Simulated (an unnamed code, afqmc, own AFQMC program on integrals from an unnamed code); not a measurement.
# How long does B2PLYP take for WHO?

WHO has 3 atoms, and is taken here as neutral and with spin multiplicity 2. A run at the B2PLYP/def2-QZVPP level (168 basis functions) took 17 s in the unnamed code, on one NVIDIA H100 GPU and 2 threads of an AMD EPYC 7R13 (Zen 3).

Neighbour distances: W–O 1.84 Å, O–H 0.97 Å. Single points, run with the unnamed code. Settings: core potential.

| Method | Basis | Energy (hartree) | Correlation energy (hartree) | Wall time | Hardware | Notes |
| --- | --- | --- | --- | --- | --- | --- |
| BLYP | def2-SVP (51 functions) | −142.70677 | – | 37 s | 1 thread, Arm Neoverse V1 | unrestricted |
| PBE | def2-SVP (51 functions) | −142.68073 | – | 35 s | 1 thread, Arm Neoverse V1 | unrestricted |
| r²SCAN | def2-SVP (51 functions) | −142.72179 | – | 95 s | 1 thread, Arm Neoverse V1 | unrestricted |
| HF | def2-SVP (51 functions) | −141.68347 | – | 6.5 s | 1 thread, Arm Neoverse V1 | unrestricted |
| B3LYP | def2-SVP (51 functions) | −142.74904 | – | 33 s | 1 thread, Arm Neoverse V1 | unrestricted |
| PBE0 | def2-SVP (51 functions) | −142.62714 | – | 33 s | 1 thread, Arm Neoverse V1 | unrestricted |
| ωB97M-V | def2-SVP (51 functions) | −142.59981 | – | 3.1 min | 1 thread, Arm Neoverse V1 | unrestricted |
| B2PLYP | def2-SVP (51 functions) | −142.44854 | – | 40 s | 1 thread, Arm Neoverse V1 | 5 frozen orbitals; unrestricted |
| B2PLYP | def2-QZVPP (168 functions) | −142.59896 | – | 17 s | 1 × NVIDIA H100 + 2 threads, AMD EPYC 7R13 (Zen 3) | 5 frozen orbitals; unrestricted |
| MP2 | def2-SVP (51 functions) | −141.97259 | −0.28911 | 8.5 s | 1 thread, Arm Neoverse V1 | 5 frozen orbitals; unrestricted |
| RPA@PBE | def2-SVP (51 functions) | −142.13354 | −0.49061 | 44 s | 1 thread, Arm Neoverse V1 | 5 frozen orbitals; unrestricted |
| CCSD(T) | def2-SVP (51 functions) | −141.98056 | −0.33278 | 3.1 min | 1 thread, Arm Neoverse V1 | 5 frozen orbitals; restricted open-shell |

No ratio to PBE/def2-SVP is drawn for the higher levels, because of different hardware or settings or searches for a lower state. ⟨S²⟩ of the unrestricted determinant reaches 2.29, against 0.75 for a pure spin state.

The geometry is the same as above. Single point, run with afqmc (an in-house AFQMC program). Settings: def2-SVP (51 functions); restricted open-shell; 13 correlated electrons; integrals made beforehand. AFQMC/HF (phaseless, with the HF trial state; statistical error 1.51 millihartree) result: energy −141.98551 hartree.

Another geometry was used too. Neighbour distances: W–O 1.49 Å, W–H 2.12 Å, O–H 0.97 Å. The geometry need not be a minimum. Single points, computed with the unnamed code. Settings: def2-SVP (51 functions); core potential.

| Method | Energy (hartree) | Correlation energy (hartree) | Wall time | Hardware | Notes |
| --- | --- | --- | --- | --- | --- |
| PBE | −142.55045 | – | 14 s | 1 thread, AMD EPYC 7R13 (Zen 3) | unrestricted |
| CCSDT(Q) | −141.85195 | −0.34636 | 27 s | 1 × NVIDIA H100 + 1 thread, AMD EPYC 7R13 (Zen 3) | 5 frozen orbitals; restricted open-shell |

No ratio is drawn from the two times, since the runs differ in hardware and settings. ⟨S²⟩ of the unrestricted determinant reaches 1.50, against 0.75 for a pure spin state.

The B2PLYP/def2-QZVPP run was launched with `dft run in.yaml --threads 2 --pin off --events-out ev --progress --plain --max-ram 24576MiB --backend cuda --devices 0, --max-vram 18GiB`.

Times are wall-clock times, each measured once on a host shared with other jobs, which makes it rough. Other jobs may have used the GPU too. The unnamed code was a development build of December 2026, and later builds may differ in speed. Unless noted, its times include a search for a lower state from other starts. The results hold for the settings shown, and need not be converged.
